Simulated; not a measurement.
# Si43H56 at 3 levels of theory: results, times and hardware

Si43H56 has 99 atoms, and is taken here with a charge of +1 and with spin multiplicity 2. A run at the B3LYP-D4/def2-SVP level (1054 basis functions) took 36 s, on one NVIDIA H100 GPU and 11 threads of an AMD EPYC 7R13 (Zen 3), building on an earlier run. Every run below took under a minute.

Neighbour distances: Si–Si 2.35 to 2.36 Å, Si–H 1.50 to 1.51 Å. Single points, computed with an electronic-structure code. Settings: def2-SVP (1054 functions); unrestricted; no search from other starts; density fitting. Each one ran with one NVIDIA H100 GPU and 11 threads of an AMD EPYC 7R13 (Zen 3).
- PBE-D4 (started from an earlier run): 21 s; energy −12472.08957 hartree
- B3LYP-D4 (started from an earlier run): 36 s; energy −12479.37813 hartree
- PBE0-D4: 38 s; energy −12473.34716 hartree

No ratio to PBE-D4 is drawn for B3LYP-D4 or PBE0-D4, because of different settings or a start from an earlier run.

The B3LYP-D4 run was launched with `dft run in.yaml --threads 11 --pin off --events-out ev --progress --plain --max-ram 174080MiB --backend cuda --devices 0, --max-vram 75GiB`.

Each time is the wall time of a single run on a shared host, where other jobs can slow it. The program was a development build of December 2026, and later builds may differ in speed. The results hold for the settings shown, and need not be converged.
